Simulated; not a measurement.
# Mg2SeO at 6 levels of theory: results, times and hardware

The system is a crystal of composition Mg2SeO. A run at the G₀W₀@PBE level (4 atoms, 4×4×4 k mesh) finished in 6.4 min, on 2 threads of an Intel Xeon at 2.5 GHz (Skylake/Cascade Lake).

Cell: 4 atoms, space group R3m, edges of 6.584 Å, angles of 32.6°, 18.39 Å³ per atom. Single points, computed with an electronic-structure code. Settings: no spin polarisation.

| Method | Basis | k mesh | Gap (eV) | Pressure (GPa) | Largest force (eV/Å) | Wall time | Hardware | Notes |
| --- | --- | --- | --- | --- | --- | --- | --- | --- |
| PBE | PAW, 420 eV | 8×8×8 | 0.24 | 1.8 | 0.142 | 8.8 s | 2 threads, Arm Neoverse V1 | also forces, stress and bands on a path |
| r²SCAN | PAW, 500 eV | 6×6×6 | 0.74 | 0.0 | 0.002 | 8.4 s | 2 threads, Arm Neoverse V1 | also forces and stress |
| HSE06 | PAW, 420 eV | 4×4×4 | 1.14 | 0.1 | 0.049 | 27 s | 4 threads, Arm Neoverse N1 | also forces and stress |
| PBE0 | PAW, 420 eV | 6×6×6 | 1.80 | 0.0 | 0.067 | 4.0 min | 2 threads, Arm Neoverse V1 | also forces, stress, bands on a path and fields on a grid |
| G₀W₀@HSE06 | PAW, 420 eV | 4×4×4 | 2.13 | – | – | 14 min | 2 threads, Intel Xeon at 2.5 GHz (Skylake/Cascade Lake) | 276 empty bands; screening to 140 eV; contour deformation |
| G₀W₀@PBE | PAW, 420 eV | 4×4×4 | 1.11 | – | – | 6.4 min | 2 threads, Intel Xeon at 2.5 GHz (Skylake/Cascade Lake) | 276 empty bands; screening to 140 eV; plasmon pole |

No ratio to PBE is drawn for the higher levels, since the runs differ in hardware or settings. The 2.13 eV of G₀W₀@HSE06 is a quasiparticle gap; its starting point has 1.14 eV.

Starting cell: 4 atoms, space group R3m, edges of 6.646 Å, angles of 32.5°, 18.85 Å³ per atom. Relaxation of cell and atoms, run with an electronic-structure code. Settings: plane waves to 500 eV with PAW; an 8×8×8 k mesh; no spin polarisation. r²SCAN took 65 s on 2 threads of an Arm Neoverse V1. Result: relaxed volume 18.39 Å³/atom, gap 0.75 eV.

The G₀W₀@PBE run was launched with `dft run input.yaml --threads 2 --pin off --max-ram 3686MiB --backend cpu --events-out ev --progress --plain --runs-dir out`.

Each time is the wall time of a single run on a shared host, where other jobs can slow it. The times of the program are those of a development build of December 2026. Gaps are read on the k mesh, which can miss the band edges. The results hold for the settings shown, and need not be converged.
